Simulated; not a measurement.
# The cost of calculations on TiZn3N3

The system is a crystal of composition TiZn3N3. A run at the r²SCAN level (14 atoms, 6×6×8 k mesh) finished in 2.2 min, on 1 thread of an Intel Xeon at 2.5 GHz (Skylake/Cascade Lake). Every run below took under five minutes.

Cell: 14 atoms, space group P6_3/mmc, edges of 6.995, 6.995 and 4.314 Å, angles of 90°, 90° and 120°, 13.06 Å³ per atom. Single points with forces and stress, run with an electronic-structure code. Settings: a 6×6×8 k mesh; no spin polarisation. Each one ran with 1 thread of an Intel Xeon at 2.5 GHz (Skylake/Cascade Lake).
- PBE (plane waves to 420 eV with PAW; also bands on a path, DOS, populations and fields on a grid): 4.6 min; no gap, pressure 0.0 GPa, largest force 0.000 eV/Å
- r²SCAN (plane waves to 500 eV with PAW): 2.2 min; no gap, pressure −4.0 GPa, largest force 0.116 eV/Å

No cost ratio is given, since the runs differ in settings.

The r²SCAN run was launched with `dft run input.yaml --threads 1 --pin off --max-ram 2560MiB --backend cpu --events-out ev --progress --plain --runs-dir out`.

Each time is the wall time of a single run on a host shared with other jobs, which makes it rough. The times of the program are those of a development build of December 2026. Results belong to these settings; their convergence is not shown here.
